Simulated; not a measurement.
Timings for W7: PBE, MP2 and more

W7 has 7 atoms, and is taken here as neutral and with spin multiplicity 1. A run at the MP2/def2-TZVP level (280 basis functions) took 2.4 min, on 4 threads of an Arm Neoverse V1, building on an earlier run.

Neighbour distances: W–W 2.25 to 3.75 Å. Single points, run with an electronic-structure code. Settings: def2-TZVP (280 functions); no search from other starts; core potential; started from an earlier run. Each one ran with 4 threads of an Arm Neoverse V1.

Method     Energy (hartree)  Correlation energy (hartree)  HOMO–LUMO gap (eV)  Dipole (D)  Wall time  Notes
PBE-D4     −469.97443        –                             0.60                0.98        14 s       also forces
r²SCAN-D4  −469.81595        –                             0.68                –           24 s
B3LYP-D4   −469.68208        –                             1.45                –           27 s
BHLYP-D4   −468.43755        –                             2.74                –           2.3 min
PBE0-D4    −469.46993        –                             1.71                –           29 s
MP2        −467.81496        −3.72055                      –                   –           2.4 min    no frozen orbitals

No ratio to PBE-D4 is drawn for the higher levels, since the runs differ in settings.

The MP2 run was launched with:
    dft run in.yaml --threads 4 --pin off --events-out ev --progress --plain --max-ram 4787MiB

Each time is the wall time of a single run on a host shared with other jobs, which makes it rough. The times of the program are those of a development build of December 2026. The results hold for the settings shown, and need not be converged.
